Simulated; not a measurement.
# Timings for C4H16NiP2: PBE, RPA@PBE and more

C4H16NiP2 has 23 atoms, and is taken here as neutral and with spin multiplicity 1. A run at the RPA@PBE/def2-TZVP level (339 basis functions) finished in 19 s, on 4 threads of an Arm Neoverse V2, building on an earlier run. Every run below took under a minute.

Neighbour distances include: Ni–P 2.12 Å, C–P 1.85 Å, Ni–H 1.49 Å, P–H 1.45 Å. Single points, computed with an electronic-structure code. Settings: no search from other starts. Hardware for each run: 4 threads of an Arm Neoverse V2.

| Method | Basis | Energy (hartree) | Correlation energy (hartree) | HOMO–LUMO gap (eV) | Dipole (D) | Wall time | Notes |
| --- | --- | --- | --- | --- | --- | --- | --- |
| PBE-D4 | def2-TZVP (339 functions) | −2352.46112 | – | 2.86 | 3.05 | 7.5 s | started from an earlier run; also forces |
| r²SCAN-D4 | def2-TZVP (339 functions) | −2353.06225 | – | 3.12 | – | 13 s | started from an earlier run |
| HF | STO-3G (72 functions) | −2322.68843 | – | 10.61 | – | 1.1 s |  |
| PBE0-D4 | def2-TZVP (339 functions) | −2352.51237 | – | 5.29 | – | 14 s | started from an earlier run |
| r²SCANh-D4 | def2-TZVP (339 functions) | −2353.01716 | – | 4.07 | – | 18 s | started from an earlier run |
| ωB97X-V | def2-TZVP (339 functions) | −2352.89072 | – | 9.71 | – | 27 s | started from an earlier run |
| B2PLYP | def2-TZVP (339 functions) | −2352.57919 | – | – | – | 20 s | 19 frozen orbitals; started from an earlier run |
| MP2 | def2-TZVP (339 functions) | −2350.87948 | −1.83417 | – | – | 16 s | 19 frozen orbitals; started from an earlier run |
| RPA@PBE | def2-TZVP (339 functions) | −2351.68018 | −2.79085 | – | – | 19 s | 19 frozen orbitals; started from an earlier run |

No ratio to PBE-D4/def2-TZVP is drawn for the higher levels, since the runs differ in settings.

The RPA@PBE/def2-TZVP run was launched with `dft run in.yaml --threads 4 --pin off --events-out ev --progress --plain --max-ram 4787MiB`.

Each time is the wall time of a single run on a host shared with other jobs, which makes it rough. The times of the program are those of a development build of December 2026. The results hold for the settings shown, and need not be converged.
